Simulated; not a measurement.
# How long does PBE0 take for C5H6OSeSi?

C5H6OSeSi (SMILES O=Cc1ccc([SiH3])[se]1) has 14 atoms, and is taken here as neutral and with spin multiplicity 3, which need not be its ground state. A run at the PBE0/def2-SVPD level (236 basis functions) needed 3.4 min, on 2 threads of an Intel Xeon at 2.7 GHz.

Neighbour distances include: C–Se 1.86 Å, Si–C 1.87 Å, C–O 1.21 Å, C–C 1.38 to 1.46 Å. Single point, computed with an electronic-structure code. Settings: def2-SVPD (236 functions); unrestricted. PBE0 took 3.4 min on 2 threads of an Intel Xeon at 2.7 GHz. Result: energy −2959.00056 hartree.

Another geometry was used too. Neighbour distances include: C–Se 1.86 to 1.87 Å, Si–C 1.89 Å, C–O 1.21 Å, C–C 1.37 to 1.44 Å. Single point, computed with an electronic-structure code. Settings: def2-SVP (164 functions); unrestricted; no search from other starts. r²SCAN-D4 took 17 s on 2 threads of an Intel Xeon at 2.7 GHz. Result: energy −2959.52401 hartree.

The PBE0/def2-SVPD run was launched with `dft run input.yaml --threads 2 --pin off --max-ram 5220MiB --events-out events.jsonl --progress --plain --runs-dir runs`.

Each time is the wall time of a single run on a host shared with other jobs, which makes it rough. The program was a development build of December 2026, and later builds may differ in speed. Unless noted, its times include a search for a lower state from other starts. The results hold for the settings shown, and need not be converged.
